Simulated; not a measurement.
The cost of calculations on C2H6AlNSe

C2H6AlNSe (SMILES NC1[CH2][AlH][Se]1) has 11 atoms, and is taken here as neutral and with spin multiplicity 1. A geometry optimisation at the PBE0/def2-SVP level (122 basis functions) needed 75 s, on 2 threads of an Arm Neoverse V2. Every run below took under five minutes.

Neighbour distances at the start include: Al–Se 2.38 Å, C–Se 1.94 Å, Al–C 2.05 Å, C–N 1.41 Å. Geometry optimisations, run with an electronic-structure code. Settings: def2-SVP (122 functions).

Method  Energy (hartree)  Dipole (D)  Wall time  Hardware
PBE-D4  −2777.45662       3.73        34 s       4 threads, Arm Neoverse V1
PBE0    −2777.56507       3.87        75 s       2 threads, Arm Neoverse V2

No ratio is drawn from the two times, since the runs differ in hardware and settings.

The PBE0 run was launched with:
    dft run input.yaml --threads 2 --pin off --max-ram 3072MiB --backend cpu --events-out ev --progress --plain --runs-dir out

Times are wall-clock times, each measured once on a shared host, where other jobs can slow it. The program was a development build of December 2026, and later builds may differ in speed. Unless noted, its times include a search for a lower state from other starts. The results hold for the settings shown, and need not be converged.
